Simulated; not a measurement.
# Timings for C9H20IN: PBE, PBE0 and more

C9H20IN (SMILES CCCC[N+]1(C)CCCC1.[I-]) has 31 atoms, and is taken here as neutral and with spin multiplicity 3, which need not be its ground state. A run at the PBE0-D4/def2-SVP level (266 basis functions) finished in 58 s, on 4 threads of an Arm Neoverse V1. Every run below took under five minutes.

Neighbour distances: C–N 1.49 to 1.51 Å, C–C 1.51 to 1.55 Å, C–H 1.10 to 1.11 Å. No bond of normal length joins C9H20N and I, which come within 2.66 Å. Single points, run with an electronic-structure code. Settings: unrestricted; no search from other starts; core potential. Each one ran with 4 threads of an Arm Neoverse V1.

| Method | Basis | Energy (hartree) | Wall time | Notes |
| --- | --- | --- | --- | --- |
| PBE-D4 | def2-SVP (266 functions) | −706.40574 | 35 s | started from an earlier run |
| PBE0-D4 | def2-SVP (266 functions) | −706.50117 | 58 s |  |
| ωB97 | def2-TZVP (480 functions) | −707.52806 | 84 s | scalar-relativistic |

No ratio to PBE-D4/def2-SVP is drawn for PBE0-D4/def2-SVP or ωB97/def2-TZVP, since the runs differ in settings.

The PBE0-D4/def2-SVP run was launched with `dft run in.yaml --threads 4 --pin off --events-out ev --progress --plain --max-ram 6963MiB`.

Times are wall-clock times, each measured once on a host shared with other jobs, which makes it rough. The program was a development build of December 2026, and later builds may differ in speed. The results hold for the settings shown, and need not be converged.
